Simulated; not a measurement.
# Cs2KMoCl6 at 2 levels of theory: results, times and hardware

The system is a crystal of composition Cs2KMoCl6. A run at the r²SCAN level (10 atoms, 4×4×4 k mesh) finished in 2.0 min, on 2 threads of an Arm Neoverse N1. Every run below took under five minutes.

Cell: 10 atoms, space group Fm-3m, edges of 7.774 Å, angles of 60°, 33.22 Å³ per atom. Single points with forces, stress and populations, run with an electronic-structure code. Settings: a 4×4×4 k mesh; spin-polarised.
- PBE (plane waves to 420 eV with PAW): 38 s on 1 thread of an Arm Neoverse V1; gap 1.67 eV, pressure −0.1 GPa, largest force 0.049 eV/Å, net moment 3.00 μB
- r²SCAN (plane waves to 500 eV with PAW; also Bader charges and fields on a grid): 2.0 min on 2 threads of an Arm Neoverse N1; gap 2.54 eV, pressure −0.8 GPa, largest force 0.005 eV/Å, net moment 3.00 μB

No ratio is drawn from the two times, since the runs differ in hardware and settings.

The r²SCAN run was launched with `dft run input.yaml --threads 2 --pin off --max-ram 4096MiB --backend cpu --events-out ev --progress --plain --runs-dir out`.

Each time is the wall time of a single run on a shared host, where other jobs can slow it. The times of the program are those of a development build of December 2026. With spin, its times can include a search for a lower state. Gaps are read on the k mesh, which can miss the band edges. The results hold for the settings shown, and need not be converged.
